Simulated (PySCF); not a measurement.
# What PBE and B3LYP cost for C2H9GeNSi

C2H9GeNSi (SMILES C[SiH]1N[CH2][GeH2]1) has 14 atoms, and is taken here as neutral and with spin multiplicity 1. An NMR calculation at the B3LYP/pcSseg-1 level (161 basis functions) needed 21 s in PySCF, on 1 thread of an Arm Neoverse V1.

Neighbour distances include: Ge–Si 2.38 Å, Ge–C 2.00 Å, Si–N 1.75 Å, Si–C 1.88 Å. NMR calculations, run with PySCF 2.14.0 (with in-house routines). Settings: pcSseg-1 (161 functions); density fitting.

| Method | Mean C shielding (ppm) | Mean H shielding (ppm) | HOMO–LUMO gap (eV) | Wall time | Hardware |
| --- | --- | --- | --- | --- | --- |
| B97-D | 153.9 | 28.74 | 4.84 | 25 s | 1 thread, Arm Neoverse V1 |
| PBE | 154.8 | 28.49 | 4.72 | 26 s | 1 thread, Arm Neoverse V1 |
| B3LYP | 155.2 | 28.81 | 6.47 | 21 s | 1 thread, Arm Neoverse V1 |
| PBE0 | 161.6 | 28.69 | 6.91 | 15 s | 1 thread, Arm Neoverse V2 |

With matching settings and hardware, B3LYP took about 0.79 times as long as PBE. A ratio under one can come from fewer iterations or a quieter host. No ratio to PBE is drawn for PBE0, since the runs differ in hardware.

Times are wall-clock times, each measured once on a shared host, where other jobs can slow it. Results belong to these settings; their convergence is not shown here.
